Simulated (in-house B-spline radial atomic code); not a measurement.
[The picture that belongs here is missing.]

The plutonium ion Pu⁶⁶⁺; electrons: [Ne] 3s2 3p5 3d10 7g1 (open shells shared over both j by 2j + 1). Level of theory: Dirac-Hartree-Fock, average of configuration, Fermi nucleus, basis-set limit. Computed with an in-house B-spline radial code.

The plot shows the radial probability densities P² (large components) of 3p1/2 and 7g9/2.

Read the plot.

Answer. 3p1/2: outer maximum at 0.121 bohr, ⟨r⟩ = 0.130 bohr, 1 node, eigenvalue −9768 eV; 7g9/2: outer maximum at 1.04 bohr, ⟨r⟩ = 0.938 bohr, 2 nodes, eigenvalue −1255 eV.

The calculation behind this took 0.57 s of wall time on one thread (processor not recorded).
